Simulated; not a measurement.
# C4H8GeNP: results and run times by method

C4H8GeNP (SMILES C=[C](C)[GeH]([PH2])[C]#N) has 15 atoms, and is taken here as neutral and with spin multiplicity 1. A run at the CCSD(T)/def2-SVP level (160 basis functions) finished in 75 s, on 2 threads of an Intel Xeon at 2.7 GHz.

Neighbour distances include: Ge–P 2.32 Å, Ge–C 1.94 to 1.95 Å, C–N 1.17 Å, C–C 1.34 to 1.50 Å. Single points, run with an electronic-structure code. Hardware for each run: 2 threads of an Intel Xeon at 2.7 GHz.
- MP2 (def2-TZVPP, 357 functions; 19 frozen orbitals): 27 s; energy −2628.00594 hartree, correlation energy −1.24729 hartree
- CCSD(T) (def2-SVP, 160 functions; 19 frozen orbitals): 75 s; energy −2627.27468 hartree, correlation energy −1.13742 hartree

No cost ratio is given, since the runs differ in settings.

Another geometry was used too. Neighbour distances include: Ge–P 2.31 Å, Ge–C 1.93 to 1.98 Å, C–N 1.15 Å, C–C 1.32 to 1.49 Å. Single point, run with an electronic-structure code. Settings: def2-SVP (160 functions); no search from other starts. r²SCAN-D4 took 3.6 s on 2 threads of an Intel Xeon at 2.7 GHz. Result: energy −2629.63187 hartree, HOMO–LUMO gap 5.63 eV.

The CCSD(T)/def2-SVP run was launched with `dft run input.yaml --threads 2 --pin off --max-ram 5220MiB --events-out events.jsonl --progress --plain --runs-dir runs`.

Each time is the wall time of a single run on a shared host, where other jobs can slow it. The times of the program are those of a development build of December 2026. Unless noted, its times include a search for a lower state from other starts. The results hold for the settings shown, and need not be converged.
